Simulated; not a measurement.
Timings for C10H14F6N2NiO4: PBE, PBE0 and more

C10H14F6N2NiO4 has 37 atoms, and is taken here with a charge of −1 and with spin multiplicity 2. A run at the PBE0-D4/def2-TZVP level (811 basis functions) needed 33 s, on one NVIDIA H100 GPU and 2 threads of an AMD EPYC 7R13 (Zen 3). Every run below took under a minute.

Neighbour distances include: Ni–O 2.02 to 2.04 Å, Ni–N 2.09 to 2.10 Å, C–F 1.35 to 1.36 Å, C–O 1.27 Å. Single points, computed with an electronic-structure code. Settings: def2-TZVP (811 functions); unrestricted; no search from other starts; density fitting. Each one ran with one NVIDIA H100 GPU and 2 threads of an AMD EPYC 7R13 (Zen 3).

Method     Energy (hartree)  Wall time  Notes
LDA        −2895.10144       14 s       started from an earlier run
PBE-D4     −2906.38253       20 s       started from an earlier run
r²SCAN-D4  −2907.42273       19 s       started from an earlier run
HF         −2899.39766       18 s       started from an earlier run
PBE0-D4    −2906.37835       33 s

No ratio to PBE-D4 is drawn for r²SCAN-D4 or PBE0-D4, because of different settings or a start from an earlier run. The highest filled level lies above zero in at least one run, where the extra charge is then held only by the finite basis. ⟨S²⟩ of the unrestricted determinant reaches 1.92, against 0.75 for a pure spin state.

The PBE0-D4 run was launched with:
    dft run in.yaml --threads 2 --pin off --events-out ev --progress --plain --max-ram 22528MiB --backend cuda --devices 0, --max-vram 18GiB

Times are wall-clock times, each measured once on a shared host, where other jobs can slow it. Other jobs may have used the GPU too. The program was a development build of December 2026, and later builds may differ in speed. Results belong to these settings; their convergence is not shown here.
